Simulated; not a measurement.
# Timings for Zr3SiO8: PBE, HSE06 and more

The system is a crystal of composition Zr3SiO8. A run at the HSE06 level (12 atoms, 4×2×4 k mesh) finished in 38 s, on one NVIDIA H100 GPU and 2 threads of an AMD EPYC 7R13 (Zen 3). Every run below took under five minutes.

Cell: 12 atoms, space group Pmm2, edges of 3.424, 7.152 and 5.410 Å, angles of 90°, 11.04 Å³ per atom. Single points with forces, stress and bands on a path, run with an electronic-structure code. Settings: no spin polarisation. Each run used one NVIDIA H100 GPU and 2 threads of an AMD EPYC 7R13 (Zen 3).
- PBE (plane waves to 420 eV with PAW; 8×4×6 mesh): 13 s; gap 2.87 eV, pressure 4.5 GPa, largest force 0.311 eV/Å
- r²SCAN (plane waves to 500 eV with PAW; 8×4×6 mesh): 4.6 s; gap 3.47 eV, pressure 0.0 GPa, largest force 0.002 eV/Å
- HSE06 (plane waves to 420 eV with PAW; 4×2×4 mesh): 38 s; gap 4.46 eV, pressure −2.3 GPa, largest force 0.186 eV/Å
- PBE0 (plane waves to 420 eV with PAW; 4×2×4 mesh): 65 s; gap 5.21 eV, pressure −2.3 GPa, largest force 0.179 eV/Å

No ratio to PBE is drawn for r²SCAN, HSE06 or PBE0, since the runs differ in settings.

Starting cell: 12 atoms, space group Pmm2, edges of 3.468, 7.141 and 5.465 Å, angles of 90°, 11.28 Å³ per atom. Relaxations of cell and atoms, run with an electronic-structure code. Settings: a 6×4×4 k mesh; no spin polarisation. Hardware for each run: one NVIDIA H100 GPU and 2 threads of an AMD EPYC 7R13 (Zen 3).
- PBEsol (plane waves to 420 eV with PAW; also fields on a grid): 42 s; relaxed volume 10.79 Å³/atom, gap 2.72 eV
- r²SCAN (plane waves to 500 eV with PAW): 36 s; relaxed volume 11.04 Å³/atom, gap 3.47 eV

No ratio is drawn from the two times, since the runs differ in settings.

Times are wall-clock times, each measured once on a shared host, where other jobs can slow it. Other jobs may have used the GPU too. The times of the program are those of a development build of December 2026. Gaps are read on the k mesh, which can miss the band edges. Results belong to these settings; their convergence is not shown here.
